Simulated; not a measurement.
# What r²SCAN and CCSD(T) cost for C7H6N2

C7H6N2 (SMILES C#Cc1c[nH]nc1C=C) has 15 atoms, and is taken here as neutral and with spin multiplicity 1. A run at the CCSD(T)/def2-SVP level (156 basis functions) took 4.4 min, on 2 threads of an AMD EPYC (Zen 3).

Neighbour distances include: N–N 1.33 Å, C–N 1.33 to 1.35 Å, C–C 1.21 to 1.46 Å, N–H 1.01 Å. Single points, computed with an electronic-structure code. Hardware for each run: 2 threads of an AMD EPYC (Zen 3).

| Method | Basis | Energy (hartree) | Correlation energy (hartree) | Wall time | Notes |
| --- | --- | --- | --- | --- | --- |
| MP2 | def2-TZVPP (363 functions) | −378.98541 | −1.49067 | 82 s | 9 frozen orbitals |
| CCSD(T) | def2-SVP (156 functions) | −378.39962 | −1.32663 | 4.4 min | 9 frozen orbitals |

No ratio is drawn from the two times, since the runs differ in settings.

Another geometry was used too. Neighbour distances include: N–N 1.33 Å, C–N 1.33 to 1.35 Å, C–C 1.20 to 1.44 Å, N–H 1.01 Å. Single point, run with an electronic-structure code. Settings: def2-SVP (156 functions); no search from other starts. r²SCAN-D4 took 11 s on 2 threads of an AMD EPYC (Zen 3). Result: energy −379.25481 hartree, HOMO–LUMO gap 4.36 eV.

The CCSD(T)/def2-SVP run was launched with `dft run input.yaml --threads 2 --pin off --max-ram 5220MiB --events-out events.jsonl --progress --plain --runs-dir runs`.

Each time is the wall time of a single run on a shared host, where other jobs can slow it. The program was a development build of December 2026, and later builds may differ in speed. Unless noted, its times include a search for a lower state from other starts. The results hold for the settings shown, and need not be converged.
